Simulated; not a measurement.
# Timings for NaTl: PBE and r²SCAN

The system is a crystal of composition NaTl. A relaxation of cell and atoms at the r²SCAN level (8 atoms, 6×6×6 k mesh) needed 53 s, on 4 threads of an Intel Xeon 6975P-C (Granite Rapids). Every run below took under five minutes.

Starting cell: 8 atoms, space group Cmcm, edges of 6.147, 6.147 and 6.339 Å, angles of 90°, 90° and 80.2°, 29.50 Å³ per atom. Relaxations of cell and atoms, computed with an electronic-structure code. Settings: a 6×6×6 k mesh; no spin polarisation.
- PBE (plane waves to 420 eV with PAW): 4.1 min on 1 thread of an Intel Xeon Platinum 8259CL (Cascade Lake); relaxed volume 30.93 Å³/atom, no gap
- r²SCAN (plane waves to 500 eV with PAW): 53 s on 4 threads of an Intel Xeon 6975P-C (Granite Rapids); relaxed volume 29.43 Å³/atom, no gap

No cost ratio is given, since the runs differ in hardware and settings.

The r²SCAN run was launched with `dft run input.yaml --threads 4 --pin off --max-ram 10240MiB --backend cpu --events-out ev --progress --plain --runs-dir out`.

Each time is the wall time of a single run on a shared host, where other jobs can slow it. The program was a development build of December 2026, and later builds may differ in speed. Results belong to these settings; their convergence is not shown here.
